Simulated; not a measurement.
# C2H6In: results and run times by method

C2H6In (SMILES [CH2]1[CH2][InH2-]1) has 9 atoms, and is taken here with a charge of −1 and with spin multiplicity 1. A run at the CCSD(T)/def2-SVPD level (120 basis functions) needed 13 s, on 2 threads of an Arm Neoverse V2. Every run below took under a minute.

Neighbour distances: In–C 2.28 Å, C–C 1.54 Å, In–H 1.77 Å, C–H 1.11 Å. Single points, computed with an electronic-structure code. Settings: core potential. Hardware for each run: 2 threads of an Arm Neoverse V2.

| Method | Basis | Energy (hartree) | Correlation energy (hartree) | Wall time | Notes |
| --- | --- | --- | --- | --- | --- |
| MP2 | def2-TZVPPD (232 functions) | −269.06731 | −0.68947 | 4.5 s | 6 frozen orbitals |
| CCSD(T) | def2-SVPD (120 functions) | −268.78495 | −0.49813 | 13 s | 6 frozen orbitals |

No ratio is drawn from the two times, since the runs differ in settings.

The CCSD(T)/def2-SVPD run was launched with `dft run input.yaml --threads 2 --pin off --max-ram 4350MiB --events-out events.jsonl --progress --plain --runs-dir runs`.

Each time is the wall time of a single run on a shared host, where other jobs can slow it. The times of the program are those of a development build of December 2026. Unless noted, its times include a search for a lower state from other starts. The results hold for the settings shown, and need not be converged.
